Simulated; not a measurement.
Timings for B2Si2NH9: r²SCAN, CCSD(T) and more

B2Si2NH9 has 14 atoms, and is taken here as neutral and with spin multiplicity 1. A run at the CCSD(T)/def2-SVP level (123 basis functions) took 14 s, on 2 threads of an Arm Neoverse V2. Every run below took under a minute.

Neighbour distances include: Si–N 1.75 Å, B–Si 2.02 Å, B–B 1.76 Å, Si–H 1.50 Å. Single points, run with an electronic-structure code. Each one ran with 2 threads of an Arm Neoverse V2.

Method   Basis                       Energy (hartree)  Correlation energy (hartree)  Wall time  Notes
MP2      def2-TZVPP (303 functions)  −687.69062        −0.69426                      11 s       13 frozen orbitals
CCSD(T)  def2-SVP (123 functions)    −687.32094        −0.65421                      14 s       13 frozen orbitals

No ratio is drawn from the two times, since the runs differ in settings.

Another geometry was used too. Neighbour distances include: Si–N 1.74 Å, B–Si 1.96 Å, B–B 1.82 Å, Si–H 1.48 Å. Single point, computed with an electronic-structure code. Settings: def2-SVP (123 functions); no search from other starts. r²SCAN-D4 took 3.3 s on 2 threads of an Arm Neoverse V2. Result: energy −688.47417 hartree, HOMO–LUMO gap 3.22 eV.

The CCSD(T)/def2-SVP run was launched with:
    dft run input.yaml --threads 2 --pin off --max-ram 5220MiB --events-out events.jsonl --progress --plain --runs-dir runs

Times are wall-clock times, each measured once on a shared host, where other jobs can slow it. The times of the program are those of a development build of December 2026. Unless noted, its times include a search for a lower state from other starts. The results hold for the settings shown, and need not be converged.
